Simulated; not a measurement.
# What PBEsol and HSE06 cost for Ag10Cl10

The system is a slab of composition Ag10Cl10. A run at the HSE06 level (20 atoms, 4×4×1 k mesh) finished in 32 s, on one NVIDIA GB300 GPU and 8 threads of an Arm Neoverse V2. Every run below took under a minute.

Cell: 20 atoms, edges of 3.852, 3.852 and 37.515 Å, angles of 90°. Single point with forces, populations and analysis of states, run with an electronic-structure code. Settings: plane waves to 420 eV with PAW; a 4×4×1 k mesh; no spin polarisation. HSE06 took 32 s on one NVIDIA GB300 GPU and 8 threads of an Arm Neoverse V2. Result: gap 2.43 eV, largest force 0.204 eV/Å.

Starting cell: 20 atoms, edges of 3.852, 3.852 and 37.515 Å, angles of 90°. Its atoms' positions may differ from those above. Relaxation of the atoms, computed with an electronic-structure code. Further output: populations. Settings: plane waves to 420 eV with PAW; a 6×6×1 k mesh; no spin polarisation. PBEsol took 7.4 s on one NVIDIA GB300 GPU and 8 threads of an Arm Neoverse V2. Result: gap 0.78 eV.

The HSE06 run was launched with `dft run in.yaml --threads 8 --pin off --max-ram 118750MiB --runs-dir r --events-out ev --progress --plain --backend cuda --devices 0,`.

Times are wall-clock times, each measured once on a shared host, where other jobs can slow it. Other jobs may have used the GPU too. The times of the program are those of a development build of December 2026. Gaps lie between the cell's highest filled and lowest empty level on the k mesh. Results belong to these settings; their convergence is not shown here.
